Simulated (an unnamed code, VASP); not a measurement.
# How long does r²SCAN take for W2Mo?

The system is a crystal of composition W2Mo. A relaxation of cell and atoms at the r²SCAN level (3 atoms, 14×14×14 k mesh) finished in 3.8 min in the unnamed code, on 1 thread of an Intel Xeon at 2.5 GHz (Skylake/Cascade Lake).

Starting cell: 3 atoms, space group I4/mmm, edges of 3.162, 3.162 and 5.244 Å, angles of 107.5°, 107.5° and 90°, 15.81 Å³ per atom. Relaxation of cell and atoms, computed with the unnamed code. Further output: fields on a grid. Settings: plane waves to 500 eV with PAW; a 14×14×14 k mesh; no spin polarisation. r²SCAN took 3.8 min on 1 thread of an Intel Xeon at 2.5 GHz (Skylake/Cascade Lake). Result: relaxed volume 15.81 Å³/atom, no gap.

Another cell: 3 atoms, space group I4/mmm, edges of 5.269 Å, angles of 144.9°, 144.9° and 50.4°, 16.02 Å³ per atom. Single point with forces, stress and fields on a grid, computed with VASP 6.6.1. Settings: plane waves to 520 eV with PAW (Mo_sv, W_sv); a 20×20×20 k mesh; no spin polarisation; PBE. Result: no gap, pressure 0.5 GPa.

The r²SCAN run was launched with `dft run input.yaml --threads 1 --pin off --max-ram 2560MiB --backend cpu --events-out ev --progress --plain --runs-dir out`.

Times are wall-clock times, each measured once on a shared host, where other jobs can slow it. The unnamed code was a development build of December 2026, and later builds may differ in speed. Results belong to these settings; their convergence is not shown here.
